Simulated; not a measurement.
Timings for Zr7O16: PBE, HSE06 and more

The system is a supercell of composition Zr7O16 with a charge of −3 per cell. A run at the HSE06 level (23 atoms, 1×1×1 shifted k mesh) took 32 s, on one NVIDIA H100 GPU and 2 threads of an AMD EPYC 7R13 (Zen 3), building on an earlier run. Every run below took under a minute.

Cell: 23 atoms, edges of 7.358 Å, angles of 121°, 121° and 88.2°, 12.05 Å³ per atom. Single points with forces, computed with an electronic-structure code. Settings: a 1×1×1 shifted k mesh; spin-polarised; total moment held. Each one ran with one NVIDIA H100 GPU and 2 threads of an AMD EPYC 7R13 (Zen 3).

Method  Basis                         Gap (eV)  Largest force (eV/Å)  Net moment (μB)  Wall time  Notes
PBE     PAW (an earlier set), 550 eV  0.17      0.026                 1.00             10 s
r²SCAN  PAW (an earlier set), 500 eV  0.24      0.262                 1.00             3.4 s
HSE06   PAW (an earlier set), 420 eV  0.90      0.689                 1.00             32 s       started from an earlier run; also populations, field gradients and analysis of states

No ratio to PBE is drawn for r²SCAN or HSE06, since the runs differ in settings. At one k point in this cell, the results of HSE06 may be off.

Each time is the wall time of a single run on a shared host, where other jobs can slow it. Other jobs may have used the GPU too. The program was a development build of December 2026, and later builds may differ in speed. With spin, its times can include a search for a lower state. Gaps lie between the cell's highest filled and lowest empty level on the k mesh. The 1×1×1 mesh is coarse, and a denser one would cost more. The results hold for the settings shown, and need not be converged.
